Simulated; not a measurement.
# How long does r²SCAN take for C6H5O2P?

C6H5O2P (SMILES O=Cc1ccpc(O)c1) has 14 atoms, and is taken here as neutral and with spin multiplicity 1. A run at the r²SCAN-D4/def2-SVP level (155 basis functions) took 6.6 s, on 2 threads of an Intel Xeon at 2.5 GHz (Skylake/Cascade Lake).

Neighbour distances include: C–P 1.74 to 1.76 Å, C–O 1.21 to 1.36 Å, C–C 1.38 to 1.46 Å, O–H 0.97 Å. Single points, run with an electronic-structure code. Each one ran with 2 threads of an Intel Xeon at 2.5 GHz (Skylake/Cascade Lake).

| Method | Basis | Energy (hartree) | HOMO–LUMO gap (eV) | Wall time | Notes |
| --- | --- | --- | --- | --- | --- |
| r²SCAN-D4 | def2-SVP (155 functions) | −722.80818 | 2.98 | 6.6 s | no search from other starts |
| HF | STO-3G (54 functions) | −711.87438 | – | 1.2 s |  |

No cost ratio is given, since the runs differ in settings.

The r²SCAN-D4/def2-SVP run was launched with `dft run input.yaml --threads 2 --pin off --max-ram 5220MiB --events-out events.jsonl --progress --plain --runs-dir runs`.

Times are wall-clock times, each measured once on a shared host, where other jobs can slow it. The times of the program are those of a development build of December 2026. Unless noted, its times include a search for a lower state from other starts. The results hold for the settings shown, and need not be converged.
